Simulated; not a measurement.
# Timings for CH5LiSi: PBE, CCSD(T) and more

CH5LiSi has 8 atoms, and is taken here as neutral and with spin multiplicity 1. A run at the CCSD(T)/def2-TZVPP level (162 basis functions) needed 11 s, on 2 threads of an Arm Neoverse V2.

Neighbour distances include: Si–C 1.81 Å, Li–Si 2.48 Å, Li–C 1.99 Å, Si–H 1.49 to 1.56 Å. Single points, run with an electronic-structure code. Settings: def2-TZVPP (162 functions). Each one ran with 2 threads of an Arm Neoverse V2.

| Method | Energy (hartree) | Correlation energy (hartree) | HOMO–LUMO gap (eV) | Wall time | Notes |
| --- | --- | --- | --- | --- | --- |
| PBE-D4 | −337.89236 | – | – | 1.3 s |  |
| r²SCAN-D4 | −338.06886 | – | – | 2.7 s |  |
| B3LYP-D4 | −338.17159 | – | – | 1.6 s |  |
| PBE0-D4 | −337.93495 | – | 4.36 | 1.4 s |  |
| ωB97M-V | −338.06298 | – | – | 6.5 s |  |
| CCSD(T) | −337.57044 | −0.41355 | – | 11 s | 6 frozen orbitals |

On like hardware and at like settings, r²SCAN-D4 took about 2.0 times as long as PBE-D4, ωB97M-V about 5.0 times and CCSD(T) about 8.5 times.

The CCSD(T) run was launched with `dft run in.yaml --threads 2 --pin off --events-out ev --progress --plain --max-ram 4352MiB`.

Times are wall-clock times, each measured once on a shared host, where other jobs can slow it. The program was a development build of December 2026, and later builds may differ in speed. Unless noted, its times include a search for a lower state from other starts. The results hold for the settings shown, and need not be converged.
